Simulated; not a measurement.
Timings for AlN2H6Br: PBE and PBE0

AlN2H6Br has 10 atoms, and is taken here as neutral and with spin multiplicity 1. A geometry optimisation at the PBE0/def2-SVP level (108 basis functions) took 20 s, on 2 threads of an Intel Xeon Platinum 8488C (Sapphire Rapids). Every run below took under a minute.

Neighbour distances at the start: Al–Br 2.37 Å, Al–N 1.76 Å, N–H 1.01 Å, H–H 0.72 Å. No bond of normal length joins AlN2H4Br and H2, which come within 2.54 Å. Geometry optimisation, run with an electronic-structure code. Settings: def2-SVP (108 functions). PBE0 took 20 s on 2 threads of an Intel Xeon Platinum 8488C (Sapphire Rapids). Result: energy −2928.79558 hartree, dipole 2.72 D.

Neighbour distances at the start: Al–Br 2.38 Å, Al–N 1.77 Å, N–H 1.02 Å, H–H 0.72 Å. No bond of normal length joins AlN2H4Br and H2, which come within 2.59 Å. Geometry optimisation, computed with an electronic-structure code. Settings: def2-SVP (108 functions). PBE-D4 took 6.2 s on 4 threads of an Arm Neoverse V2. Result: energy −2928.67404 hartree, dipole 2.67 D.

The PBE0 run was launched with:
    dft run input.yaml --threads 2 --pin off --max-ram 3072MiB --backend cpu --events-out ev --progress --plain --runs-dir out

Times are wall-clock times, each measured once on a host shared with other jobs, which makes it rough. The program was a development build of December 2026, and later builds may differ in speed. Unless noted, its times include a search for a lower state from other starts. Results belong to these settings; their convergence is not shown here.
